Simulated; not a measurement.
How long does CCSD(T) take for C5H7NOS?

C5H7NOS (SMILES CSCc1cnco1) has 15 atoms, and is taken here as neutral and with spin multiplicity 1. A run at the CCSD(T)/def2-SVP level (151 basis functions) took 46 s, on 4 threads of an Arm Neoverse V1. Every run below took under a minute.

Neighbour distances include: C–S 1.82 to 1.85 Å, C–O 1.35 to 1.37 Å, C–N 1.29 to 1.38 Å, C–C 1.37 to 1.48 Å. Single points, run with an electronic-structure code. Each run used 4 threads of an Arm Neoverse V1.

Method   Basis                       Energy (hartree)  Correlation energy (hartree)  Wall time  Notes
MP2      def2-TZVPP (357 functions)  −721.78749        −1.42085                      15 s       12 frozen orbitals
CCSD(T)  def2-SVP (151 functions)    −721.10504        −1.24690                      46 s       12 frozen orbitals

No ratio is drawn from the two times, since the runs differ in settings.

Another geometry was used too. Neighbour distances include: C–S 1.81 to 1.84 Å, C–O 1.34 to 1.36 Å, C–N 1.29 to 1.36 Å, C–C 1.36 to 1.48 Å. Single point, computed with an electronic-structure code. Settings: def2-SVP (151 functions); no search from other starts. r²SCAN-D4 took 2.3 s on 4 threads of an Arm Neoverse V1. Result: energy −722.31816 hartree.

The CCSD(T)/def2-SVP run was launched with:
    dft run input.yaml --threads 4 --pin off --max-ram 7830MiB --events-out events.jsonl --progress --plain --runs-dir runs

Each time is the wall time of a single run on a host shared with other jobs, which makes it rough. The program was a development build of December 2026, and later builds may differ in speed. Unless noted, its times include a search for a lower state from other starts. Results belong to these settings; their convergence is not shown here.
